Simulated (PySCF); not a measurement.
# Timings for C2H6NO: CAM-B3LYP and PBE0

C2H6NO (SMILES C[NH3+].[C-]#[O+]) has 10 atoms, and is taken here with a charge of +1 and with spin multiplicity 1. An NMR calculation at the PBE0/pcSseg-2 level (228 basis functions) needed 41 s in PySCF, on 1 thread of an Arm Neoverse V1. Every run below took under a minute.

Neighbour distances: C–O 1.12 Å, C–N 1.49 Å, N–H 1.02 to 1.04 Å, C–H 1.09 Å. No bond of normal length joins CH6N and CO, which come within 2.04 Å. TDDFT calculation with polarisability, run with PySCF 2.14.0 (with in-house routines). Settings: def2-SVPD (131 functions); density fitting. CAM-B3LYP (6 singlets and 2 triplets) took 16 s on 1 thread of an Arm Neoverse V1. Result: lowest singlet excitation 8.82 eV, HOMO–LUMO gap 13.02 eV.

The geometry is the same as above. NMR calculation with field gradients, computed with PySCF 2.14.0 (with in-house routines). Settings: pcSseg-2 (228 functions); density fitting. PBE0 took 41 s on 1 thread of an Arm Neoverse V1. Result: mean C shielding 75.4 ppm, mean H shielding 27.18 ppm, HOMO–LUMO gap 10.32 eV.

Times are wall-clock times, each measured once on a shared host, where other jobs can slow it. The results hold for the settings shown, and need not be converged.
